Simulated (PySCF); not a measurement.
How long does B3LYP take for C3H9Tb?

C3H9Tb has 13 atoms, and is taken here as neutral and with spin multiplicity 1. A run at the B3LYP level (120 basis functions) took 6.5 s in PySCF, on 2 threads of an Arm Neoverse V2, building on an earlier run. Every run below took under a minute.

Neighbour distances: Tb–C 2.37 Å, C–H 1.11 Å. Single points with forces, run with PySCF 2.14.0. Settings: Tb lcecp-1-SVP with ECP54, C def2-SVP, H def2-SVP (120 functions); density fitting; 8 f electrons in the core, outside the multiplicity; started from an earlier run. Hardware for each run: 2 threads of an Arm Neoverse V2.

Method  Energy (hartree)  HOMO–LUMO gap (eV)  Dipole (D)  Wall time
BP86    −156.15233        2.84                4.17        7.4 s
M06-L   −156.08005        3.71                4.98        12 s
B3LYP   −156.11581        4.01                4.57        6.5 s
PBE0    −155.93036        4.55                4.67        6.5 s

No ratio to BP86 is drawn for M06-L, B3LYP or PBE0, because of a start from an earlier run.

The B3LYP run was launched with:
    OMP_NUM_THREADS=2 python run.py

Each time is the wall time of a single run on a shared host, where other jobs can slow it. Results belong to these settings; their convergence is not shown here.
